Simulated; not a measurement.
# C4H6N2S2 at 2 levels of theory: results, times and hardware

C4H6N2S2 (SMILES CNc1sncc1S) has 14 atoms, and is taken here as neutral and with spin multiplicity 1. A run at the r²SCAN-D4/def2-SVP level (150 basis functions) took 1.9 s, on 4 threads of an Intel Xeon Platinum 8175M (Skylake).

Neighbour distances include: N–S 1.64 Å, C–S 1.73 to 1.77 Å, C–N 1.30 to 1.44 Å, C–C 1.38 to 1.40 Å. Single points, computed with an electronic-structure code. Hardware for each run: 4 threads of an Intel Xeon Platinum 8175M (Skylake).

| Method | Basis | Energy (hartree) | Wall time | Notes |
| --- | --- | --- | --- | --- |
| r²SCAN-D4 | def2-SVP (150 functions) | −1061.25435 | 1.9 s | no search from other starts |
| HF | STO-3G (54 functions) | −1046.90594 | 0.32 s |  |

No cost ratio is given, since the runs differ in settings.

The r²SCAN-D4/def2-SVP run was launched with `dft run input.yaml --threads 4 --pin off --max-ram 7830MiB --events-out events.jsonl --progress --plain --runs-dir runs`.

Each time is the wall time of a single run on a host shared with other jobs, which makes it rough. The program was a development build of December 2026, and later builds may differ in speed. Unless noted, its times include a search for a lower state from other starts. Results belong to these settings; their convergence is not shown here.
